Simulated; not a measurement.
# CH11NSi3 at 2 levels of theory: results, times and hardware

CH11NSi3 has 16 atoms, and is taken here as neutral and with spin multiplicity 1. A run at the r²SCAN-D4/def2-SVP level (137 basis functions) took 8.4 s, on 2 threads of an AMD EPYC (Zen 3). Every run below took under ten seconds.

Neighbour distances include: Si–Si 2.29 Å, Si–N 1.75 Å, Si–C 1.93 Å, Si–H 1.46 to 1.48 Å. No bond of normal length joins CH6Si2 and SiNH5, which come within 2.49 Å. Single points, run with an electronic-structure code. Each run used 2 threads of an AMD EPYC (Zen 3).

| Method | Basis | Energy (hartree) | Wall time | Notes |
| --- | --- | --- | --- | --- |
| r²SCAN-D4 | def2-SVP (137 functions) | −967.42566 | 8.4 s | no search from other starts |
| HF | STO-3G (48 functions) | −954.32072 | 1.4 s |  |

No ratio is drawn from the two times, since the runs differ in settings.

The r²SCAN-D4/def2-SVP run was launched with `dft run input.yaml --threads 2 --pin off --max-ram 4350MiB --events-out events.jsonl --progress --plain --runs-dir runs`.

Each time is the wall time of a single run on a host shared with other jobs, which makes it rough. The program was a development build of December 2026, and later builds may differ in speed. Unless noted, its times include a search for a lower state from other starts. The results hold for the settings shown, and need not be converged.
